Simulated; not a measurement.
# Timings for C6H7ClO: HF and r²SCAN

C6H7ClO (SMILES OC1C=C(Cl)C=CC1) has 15 atoms, and is taken here as neutral and with spin multiplicity 1. A run at the r²SCAN-D4/def2-SVP level (151 basis functions) needed 6.0 s, on 2 threads of an Intel Xeon at 2.5 GHz (Skylake/Cascade Lake).

Neighbour distances include: C–Cl 1.73 Å, C–O 1.42 Å, C–C 1.33 to 1.54 Å, O–H 0.96 Å. Single points, computed with an electronic-structure code. Hardware for each run: 2 threads of an Intel Xeon at 2.5 GHz (Skylake/Cascade Lake).

| Method | Basis | Energy (hartree) | HOMO–LUMO gap (eV) | Wall time | Notes |
| --- | --- | --- | --- | --- | --- |
| r²SCAN-D4 | def2-SVP (151 functions) | −767.65731 | 3.84 | 6.0 s | no search from other starts |
| HF | STO-3G (51 functions) | −756.86942 | – | 1.0 s |  |

No ratio is drawn from the two times, since the runs differ in settings.

The r²SCAN-D4/def2-SVP run was launched with `dft run input.yaml --threads 2 --pin off --max-ram 5220MiB --events-out events.jsonl --progress --plain --runs-dir runs`.

Each time is the wall time of a single run on a host shared with other jobs, which makes it rough. The program was a development build of December 2026, and later builds may differ in speed. Unless noted, its times include a search for a lower state from other starts. Results belong to these settings; their convergence is not shown here.
